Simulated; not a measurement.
# What PBE and CCSD(T) cost for C4H3F5O2

C4H3F5O2 has 14 atoms, and is taken here with a charge of +1 and with spin multiplicity 2. A run at the CCSD(T)/def2-TZVPP level (383 basis functions) finished in 4.2 min, on one NVIDIA H100 GPU and 4 threads of an AMD EPYC 7R13 (Zen 3).

Neighbour distances: C–F 1.33 to 1.34 Å, C–O 1.19 to 1.43 Å, C–C 1.55 Å, C–H 1.09 Å. Single points, computed with an electronic-structure code. Settings: unrestricted. Hardware for each run: one NVIDIA H100 GPU and 4 threads of an AMD EPYC 7R13 (Zen 3).

| Method | Basis | Energy (hartree) | Correlation energy (hartree) | Wall time | Notes |
| --- | --- | --- | --- | --- | --- |
| PBE-D4 | def2-TZVPP (383 functions) | −803.06016 | – | 7.5 s |  |
| r²SCAN-D4 | def2-TZVPP (383 functions) | −803.49769 | – | 7.5 s |  |
| B3LYP-D4 | def2-TZVPP (383 functions) | −803.84590 | – | 5.5 s |  |
| PBE0-D4 | def2-TZVPP (383 functions) | −803.03723 | – | 5.0 s |  |
| ωB97M-V | def2-TZVPP (383 functions) | −803.62852 | – | 7.0 s |  |
| B2PLYP | def2-TZVPP (383 functions) | −803.33865 | – | 7.0 s | 11 frozen orbitals |
| MP2 | def2-QZVPP (717 functions) | −802.60896 | −2.46144 | 11 s | 11 frozen orbitals |
| CCSD(T) | def2-TZVPP (383 functions) | −802.49839 | −2.38566 | 4.2 min | 11 frozen orbitals |

No ratio to PBE-D4/def2-TZVPP is drawn for the higher levels, because of different settings or searches for a lower state.

The CCSD(T)/def2-TZVPP run was launched with `dft run in.yaml --threads 4 --pin off --events-out ev --progress --plain --max-ram 63488MiB --backend cuda --devices 0, --max-vram 37GiB`.

Each time is the wall time of a single run on a shared host, where other jobs can slow it. Other jobs may have used the GPU too. The times of the program are those of a development build of December 2026. Unless noted, its times include a search for a lower state from other starts. The results hold for the settings shown, and need not be converged.
